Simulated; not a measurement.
# What PBE and CCSD(T) cost for C4H9NO

C4H9NO has 15 atoms, and is taken here with a charge of +1 and with spin multiplicity 2. A run at the CCSD(T)/def2-TZVPP level (312 basis functions) finished in 53 s, on one NVIDIA H100 GPU and 2 threads of an AMD EPYC 7R13 (Zen 3). Every run below took under a minute.

Neighbour distances: C–O 1.22 Å, C–N 1.36 to 1.44 Å, C–C 1.51 Å, C–H 1.09 to 1.10 Å. Single points, computed with an electronic-structure code. Settings: unrestricted. Each run used one NVIDIA H100 GPU and 2 threads of an AMD EPYC 7R13 (Zen 3).

| Method | Basis | Energy (hartree) | Correlation energy (hartree) | Wall time | Notes |
| --- | --- | --- | --- | --- | --- |
| PBE-D4 | def2-TZVPP (312 functions) | −287.26973 | – | 15 s |  |
| r²SCAN-D4 | def2-TZVPP (312 functions) | −287.45853 | – | 15 s |  |
| B3LYP-D4 | def2-TZVPP (312 functions) | −287.63838 | – | 11 s |  |
| PBE0-D4 | def2-TZVPP (312 functions) | −287.28781 | – | 14 s |  |
| ωB97M-V | def2-TZVPP (312 functions) | −287.48364 | – | 20 s |  |
| B2PLYP | def2-TZVPP (312 functions) | −287.37028 | – | 17 s | 6 frozen orbitals |
| MP2 | def2-QZVPP (612 functions) | −286.99646 | −1.12005 | 35 s | 6 frozen orbitals |
| CCSD(T) | def2-TZVPP (312 functions) | −287.02728 | −1.16413 | 53 s | 6 frozen orbitals |

No ratio to PBE-D4/def2-TZVPP is drawn for the higher levels, because of different settings or searches for a lower state. ⟨S²⟩ of the unrestricted determinant reaches 0.98, against 0.75 for a pure spin state.

The CCSD(T)/def2-TZVPP run was launched with `dft run in.yaml --threads 2 --pin off --events-out ev --progress --plain --max-ram 32768MiB --backend cuda --devices 0, --max-vram 18GiB`.

Times are wall-clock times, each measured once on a shared host, where other jobs can slow it. Other jobs may have used the GPU too. The times of the program are those of a development build of December 2026. Unless noted, its times include a search for a lower state from other starts. Results belong to these settings; their convergence is not shown here.
